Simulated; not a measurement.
Timings for C3H7FSi: PBE, CCSD(T) and more

C3H7FSi (SMILES CC([SiH3])=CF) has 12 atoms, and is taken here as neutral and with spin multiplicity 1. A run at the CCSD(T)/def2-TZVPP level (264 basis functions) finished in 3.0 min, on 4 threads of an Arm Neoverse V1. Every run below took under five minutes.

Neighbour distances include: Si–C 1.86 Å, C–F 1.34 Å, C–C 1.33 to 1.50 Å, Si–H 1.49 Å. Single points, computed with an electronic-structure code. Hardware for each run: 4 threads of an Arm Neoverse V1.

Method     Basis                       Energy (hartree)  Correlation energy (hartree)  HOMO–LUMO gap (eV)  Dipole (D)  Wall time  Notes
PBE-D4     def2-TZVPP (264 functions)  −507.53277        –                             5.28                0.47        2.6 s      also forces
r²SCAN-D4  def2-TZVPP (264 functions)  −507.79566        –                             5.71                0.52        4.9 s      also forces
PBE0-D4    def2-TZVPP (264 functions)  −507.57743        –                             7.47                –           3.0 s
ωB97M-V    def2-TZVPP (264 functions)  −507.82335        –                             11.81               0.59        12 s       also forces
ωB97X-V    def2-TZVPP (264 functions)  −507.82296        –                             12.04               –           8.0 s
B2PLYP     def2-TZVPP (264 functions)  −507.64957        –                             –                   –           5.5 s      9 frozen orbitals
MP2        def2-QZVPP (508 functions)  −507.07810        −0.93570                      –                   –           25 s       9 frozen orbitals
CCSD(T)    def2-TZVPP (264 functions)  −507.07666        −0.95304                      –                   –           3.0 min    9 frozen orbitals

At the same numerical settings on the same kind of machine, r²SCAN-D4/def2-TZVPP took about 1.9 times as long as PBE-D4/def2-TZVPP, and ωB97M-V/def2-TZVPP about 4.4 times. No ratio to PBE-D4/def2-TZVPP is drawn for the other higher levels, since the runs differ in settings.

The CCSD(T)/def2-TZVPP run was launched with:
    dft run in.yaml --threads 4 --pin off --events-out ev --progress --plain --max-ram 10444MiB

Times are wall-clock times, each measured once on a host shared with other jobs, which makes it rough. The times of the program are those of a development build of December 2026. Unless noted, its times include a search for a lower state from other starts. The results hold for the settings shown, and need not be converged.
